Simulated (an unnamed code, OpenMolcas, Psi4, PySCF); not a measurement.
# What PBE and CCSDT(Q) cost for CF2

CF2 has 3 atoms, and is taken here with a charge of +1 and with spin multiplicity 2. A run at the CCSDT(Q)/cc-pVTZ level (90 basis functions) took 2.1 min in the unnamed code, on one NVIDIA H100 GPU and 2 threads of an AMD EPYC 7R13 (Zen 3).

Neighbour distances: C–F 1.31 Å. Single points, run with the unnamed code.

| Method | Basis | Energy (hartree) | Correlation energy (hartree) | Wall time | Hardware | Notes |
| --- | --- | --- | --- | --- | --- | --- |
| PBE | cc-pVTZ (90 functions) | −237.14466 | – | 13 s | 1 × NVIDIA H100 + 2 threads, AMD EPYC 7R13 (Zen 3) | unrestricted |
| r²SCAN | cc-pVTZ (90 functions) | −237.26960 | – | 12 s | 1 × NVIDIA H100 + 2 threads, AMD EPYC 7R13 (Zen 3) | unrestricted; also forces |
| HF | cc-pVTZ (90 functions) | −236.34910 | – | 0.55 s | 1 thread, AMD EPYC 7R13 (Zen 3) | unrestricted |
| B3LYP | cc-pVTZ (90 functions) | −237.36209 | – | 8.0 s | 1 × NVIDIA H100 + 2 threads, AMD EPYC 7R13 (Zen 3) | unrestricted |
| HSE06 | cc-pVDZ (42 functions) | −237.04409 | – | 0.96 s | 1 thread, Arm Neoverse V2 | unrestricted |
| ωB97X-V | cc-pVTZ (90 functions) | −237.28362 | – | 11 s | 1 × NVIDIA H100 + 2 threads, AMD EPYC 7R13 (Zen 3) | unrestricted |
| B2PLYP | cc-pVTZ (90 functions) | −237.23164 | – | 6.5 s | 1 × NVIDIA H100 + 2 threads, AMD EPYC 7R13 (Zen 3) | 3 frozen orbitals; unrestricted |
| MP2 | 6-31G* (45 functions) | −236.70141 | −0.44578 | 0.45 s | 1 thread, Arm Neoverse V2 | 3 frozen orbitals; restricted open-shell; also forces |
| RPA@PBE | cc-pVTZ (90 functions) | −237.24751 | −0.95358 | 9.0 s | 1 × NVIDIA H100 + 2 threads, AMD EPYC 7R13 (Zen 3) | 3 frozen orbitals; unrestricted |
| CCSD(T) | cc-pVTZ (90 functions) | −236.98965 | −0.64054 | 6.5 s | 1 × NVIDIA H100 + 2 threads, AMD EPYC 7R13 (Zen 3) | 3 frozen orbitals; unrestricted; also forces |
| CCSD(T) | def2-QZVPP (171 functions) | −237.05908 | −0.68680 | 13 s | 4 threads, Arm Neoverse V1 | 3 frozen orbitals; unrestricted |
| CCSDT(Q) | cc-pVTZ (90 functions) | −236.99198 | −0.64287 | 2.1 min | 1 × NVIDIA H100 + 2 threads, AMD EPYC 7R13 (Zen 3) | 3 frozen orbitals; unrestricted |

No ratio to PBE/cc-pVTZ is drawn for the higher levels, because of different hardware or settings or searches for a lower state. CCSDT(Q)/cc-pVTZ lies 2.33 millihartree below CCSD(T)/cc-pVTZ.

Another geometry was used too. Neighbour distances: C–F 1.21 Å. Single points, run with Psi4 1.11. Settings: cc-pVTZ (90 functions); unrestricted.

| Method | Energy (hartree) | Correlation energy (hartree) | Hardware | Notes |
| --- | --- | --- | --- | --- |
| PBE | −237.15693 | – | 1 thread, Intel Xeon at 2.5 GHz (Skylake/Cascade Lake) |  |
| r²SCAN | −237.28679 | – | 1 thread, Intel Xeon at 2.5 GHz (Skylake/Cascade Lake) | also forces |
| HF | −236.38133 | – | 1 thread, AMD EPYC (Zen 3) |  |
| B3LYP | −237.37971 | – | 1 thread, Intel Xeon at 2.5 GHz (Skylake/Cascade Lake) |  |
| B2PLYP | −237.24956 | – | 1 thread, Intel Xeon at 2.5 GHz (Skylake/Cascade Lake) | 3 frozen orbitals; density fitting for correlation |
| MP2 | −236.98289 | −0.60156 | 1 thread, AMD EPYC (Zen 3) | 3 frozen orbitals |
| MP3 | −236.97564 | −0.59431 | 1 thread, AMD EPYC (Zen 3) | 3 frozen orbitals |
| CCSD(T) | −237.00754 | −0.62621 | 1 thread, AMD EPYC (Zen 3) | 3 frozen orbitals |

No ratio to PBE is drawn for the higher levels, since the runs differ in hardware or settings. MP2 gives 96 % of the correlation energy of CCSD(T). A busy host probably lengthened the runs of HF and MP3.

The geometry is the same as just above. Single points, computed with PySCF 2.14.0. Settings: cc-pVTZ (90 functions); unrestricted. Each one ran with 1 thread of an Arm Neoverse V2.

| Method | Energy (hartree) | Correlation energy (hartree) | Notes |
| --- | --- | --- | --- |
| PBE | −237.15693 | – |  |
| r²SCAN | −237.28679 | – |  |
| PBE0 | −237.14995 | – |  |
| B2PLYP | −237.24955 | – | 3 frozen orbitals |
| CCSD(T) | −237.00754 | −0.62621 | 3 frozen orbitals |

The geometry is the same as just above. Single points, run with OpenMolcas 26.06. Settings: cc-pVTZ (90 functions); unrestricted. Hardware for each run: 1 thread of an Intel Xeon 6975P-C (Granite Rapids).

| Method | Energy (hartree) | Notes |
| --- | --- | --- |
| PBE | −237.15693 | also forces |
| r²SCAN | −237.28679 |  |
| HF | −236.38133 | also forces |
| PBE0 | −237.14995 | also forces |

On like hardware and at like settings, PBE0 took about as long as PBE. No ratio to PBE is drawn for r²SCAN, since the runs differ in settings.

The CCSDT(Q)/cc-pVTZ run was launched with `dft run in.yaml --threads 2 --pin off --events-out ev --progress --plain --max-ram 24576MiB --backend cuda --devices 0, --max-vram 18GiB`.

Each time is the wall time of a single run on a host shared with other jobs, which makes it rough. Other jobs may have used the GPU too. The unnamed code was a development build of December 2026, and later builds may differ in speed. Unless noted, its times include a search for a lower state from other starts. Results belong to these settings; their convergence is not shown here.
